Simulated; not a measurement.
# The cost of calculations on Sn15O32

The system is a supercell of composition Sn15O32 with a charge of −4 per cell. A run at the HSE06 level (47 atoms, 1×1×1 shifted k mesh) finished in 25 s, on one NVIDIA H100 GPU and 4 threads of an AMD EPYC 7R13 (Zen 3). Every run below took under a minute.

Cell: 47 atoms, edges of 9.538, 9.538 and 6.424 Å, angles of 90°, 12.43 Å³ per atom. Single point with forces, populations and analysis of states, run with an electronic-structure code. Settings: plane waves to 420 eV with PAW; a 1×1×1 shifted k mesh; no spin polarisation; symmetry off. HSE06 took 25 s on one NVIDIA H100 GPU and 4 threads of an AMD EPYC 7R13 (Zen 3). Result: gap 3.74 eV, largest force 0.627 eV/Å.

The forces show that the atoms are well away from equilibrium.

Starting cell: 47 atoms, edges of 9.538, 9.538 and 6.424 Å, angles of 90°, 12.43 Å³ per atom. Its atoms' positions may differ from those above. Relaxation of the atoms, run with an electronic-structure code. Further output: populations. Settings: plane waves to 420 eV with PAW; a 1×1×1 shifted k mesh; no spin polarisation; symmetry off. PBEsol took 7.8 s on one NVIDIA H100 GPU and 4 threads of an AMD EPYC 7R13 (Zen 3). Result: gap 1.74 eV.

The HSE06 run was launched with `dft run in.yaml --threads 4 --pin off --max-ram 61750MiB --runs-dir r --events-out ev --progress --plain --backend cuda --devices 0, --max-vram 37GiB`.

Each time is the wall time of a single run on a shared host, where other jobs can slow it. Other jobs may have used the GPU too. The program was a development build of December 2026, and later builds may differ in speed. Gaps lie between the cell's highest filled and lowest empty level on the k mesh. The 1×1×1 mesh is coarse, and a denser one would cost more. The results hold for the settings shown, and need not be converged.
